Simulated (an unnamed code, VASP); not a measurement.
# The cost of calculations on Ga32P31

The system is a supercell of composition Ga32P31 with a charge of +3 per cell. A run at the HSE06 level (63 atoms, 1×1×1 shifted k mesh) took 21 s in the unnamed code, on one NVIDIA GB200 GPU and 8 threads of an Arm Neoverse V2.

Cell: 63 atoms, edges of 10.877 Å, angles of 90°, 20.43 Å³ per atom. Single point with forces, populations and analysis of states, run with the unnamed code. Settings: plane waves to 420 eV with PAW; a 1×1×1 shifted k mesh; no spin polarisation; symmetry off. HSE06 took 21 s on one NVIDIA GB200 GPU and 8 threads of an Arm Neoverse V2. Result: gap 1.78 eV, largest force 0.067 eV/Å.

Cell: 63 atoms, edges of 10.877 Å, angles of 90°, 20.43 Å³ per atom. Its atoms' positions may differ from those above. Single point with forces, stress and fields on a grid, run with VASP 6.6.1. Settings: plane waves to 400 eV with PAW (Ga_d, P); a 1×1×1 shifted k mesh; no spin polarisation; symmetry off; PBEsol. Result: largest force 0.155 eV/Å.

A busy host probably lengthened the run of PBEsol.

The HSE06 run was launched with `dft run in.yaml --threads 8 --pin off --max-ram 118750MiB --runs-dir r --events-out ev --progress --plain --backend cuda --devices 0, --max-vram 170GiB`.

Each time is the wall time of a single run on a host shared with other jobs, which makes it rough. Other jobs may have used the GPU too. The times of the unnamed code are those of a development build of December 2026. Gaps lie between the cell's highest filled and lowest empty level on the k mesh. Results belong to these settings; their convergence is not shown here.
